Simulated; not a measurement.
# The cost of calculations on Ga63GeO96

The system is a supercell of composition Ga63GeO96 with a charge of +1 per cell. A run at the HSE06 level (160 atoms, 1×1×1 shifted k mesh) needed 2.8 min, on one NVIDIA GB300 GPU and 8 threads of an Arm Neoverse V2. Every run below took under five minutes.

Cell: 160 atoms, edges of 12.277, 12.189 and 11.621 Å, angles of 90°, 103.7° and 90°, 10.56 Å³ per atom. Single points with forces, populations and analysis of states, run with an electronic-structure code. Settings: a 1×1×1 shifted k mesh; no spin polarisation; symmetry off. Hardware for each run: one NVIDIA GB300 GPU and 8 threads of an Arm Neoverse V2.

| Method | Basis | Gap (eV) | Largest force (eV/Å) | Wall time |
| --- | --- | --- | --- | --- |
| r²SCAN | PAW, 500 eV | 3.70 | 0.136 | 13 s |
| HSE06 | PAW, 420 eV | 4.85 | 0.241 | 2.8 min |

No cost ratio is given, since the runs differ in settings.

The HSE06 run was launched with `dft run in.yaml --threads 8 --pin off --max-ram 118750MiB --runs-dir r --events-out ev --progress --plain --backend cuda --devices 0,`.

Each time is the wall time of a single run on a host shared with other jobs, which makes it rough. Other jobs may have used the GPU too. The times of the program are those of a development build of December 2026. Gaps lie between the cell's highest filled and lowest empty level on the k mesh. Results belong to these settings; their convergence is not shown here.
